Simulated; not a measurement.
# C6H4BrNO: results and run times by method

C6H4BrNO (SMILES O=Cc1ccncc1Br) has 13 atoms, and is taken here as neutral and with spin multiplicity 1. A run at the r²SCAN-D4/def2-SVP level (164 basis functions) took 8.7 s, on 2 threads of an Intel Xeon at 2.5 GHz (Skylake/Cascade Lake). Every run below took under ten seconds.

Neighbour distances include: C–Br 1.89 Å, C–O 1.20 Å, C–N 1.31 to 1.32 Å, C–C 1.38 to 1.48 Å. Single points, computed with an electronic-structure code. Each run used 2 threads of an Intel Xeon at 2.5 GHz (Skylake/Cascade Lake).

| Method | Basis | Energy (hartree) | HOMO–LUMO gap (eV) | Wall time | Notes |
| --- | --- | --- | --- | --- | --- |
| r²SCAN-D4 | def2-SVP (164 functions) | −2934.37049 | 2.89 | 8.7 s | no search from other starts |
| HF | STO-3G (62 functions) | −2898.95014 | – | 1.4 s |  |

No ratio is drawn from the two times, since the runs differ in settings.

The r²SCAN-D4/def2-SVP run was launched with `dft run input.yaml --threads 2 --pin off --max-ram 5220MiB --events-out events.jsonl --progress --plain --runs-dir runs`.

Each time is the wall time of a single run on a host shared with other jobs, which makes it rough. The times of the program are those of a development build of December 2026. Unless noted, its times include a search for a lower state from other starts. Results belong to these settings; their convergence is not shown here.
